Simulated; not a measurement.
# C2H5BFGa at 2 levels of theory: results, times and hardware

C2H5BFGa has 10 atoms, and is taken here as neutral and with spin multiplicity 1. A run at the r²SCAN-D4/def2-SVP level (113 basis functions) needed 2.5 s, on 2 threads of an Arm Neoverse V2. Every run below took under ten seconds.

Neighbour distances include: Ga–F 2.02 Å, B–F 1.61 Å, C–C 1.53 Å, B–C 1.55 to 1.61 Å. Single points, run with an electronic-structure code. Each run used 2 threads of an Arm Neoverse V2.
- r²SCAN-D4 (def2-SVP, 113 functions; no search from other starts): 2.5 s; energy −2128.27092 hartree
- HF (STO-3G, 43 functions): 1.2 s; energy −2100.95553 hartree

No ratio is drawn from the two times, since the runs differ in settings.

The r²SCAN-D4/def2-SVP run was launched with `dft run input.yaml --threads 2 --pin off --max-ram 4350MiB --events-out events.jsonl --progress --plain --runs-dir runs`.

Times are wall-clock times, each measured once on a shared host, where other jobs can slow it. The program was a development build of December 2026, and later builds may differ in speed. Unless noted, its times include a search for a lower state from other starts. The results hold for the settings shown, and need not be converged.
